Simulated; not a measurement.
# BGeH3O2 at 3 levels of theory: results, times and hardware

BGeH3O2 (SMILES OB[O][GeH]) has 7 atoms, and is taken here as neutral and with spin multiplicity 1. A run at the CCSD(T)/def2-TZVP level (159 basis functions) took 31 s, on 2 threads of an Intel Xeon Platinum 8488C (Sapphire Rapids). Every run below took under a minute.

Neighbour distances include: Ge–O 1.84 Å, B–O 1.36 to 1.38 Å, Ge–H 1.62 Å, O–H 0.98 Å. Single points, computed with an electronic-structure code. Each one ran with 2 threads of an Intel Xeon Platinum 8488C (Sapphire Rapids).
- PBE0 (def2-TZVPD, 198 functions; also forces): 3.9 s; energy −2253.81128 hartree, HOMO–LUMO gap 4.30 eV, dipole 1.65 D
- CCSD(T) (def2-TZVP, 159 functions; 12 frozen orbitals): 31 s; energy −2252.54142 hartree, correlation energy −0.84265 hartree

No cost ratio is given, since the runs differ in settings.

Another geometry was used too. Neighbour distances include: Ge–O 1.74 Å, B–O 1.33 to 1.36 Å, Ge–H 1.74 Å, O–H 0.96 Å. Single point, run with an electronic-structure code. Settings: def2-SVP (89 functions); no search from other starts. r²SCAN-D4 took 1.1 s on 2 threads of an Intel Xeon Platinum 8488C (Sapphire Rapids). Result: energy −2253.69038 hartree, HOMO–LUMO gap 2.76 eV.

The CCSD(T)/def2-TZVP run was launched with `dft run input.yaml --threads 2 --pin off --max-ram 4350MiB --events-out events.jsonl --progress --plain --runs-dir runs`.

Times are wall-clock times, each measured once on a host shared with other jobs, which makes it rough. The program was a development build of December 2026, and later builds may differ in speed. Unless noted, its times include a search for a lower state from other starts. The results hold for the settings shown, and need not be converged.
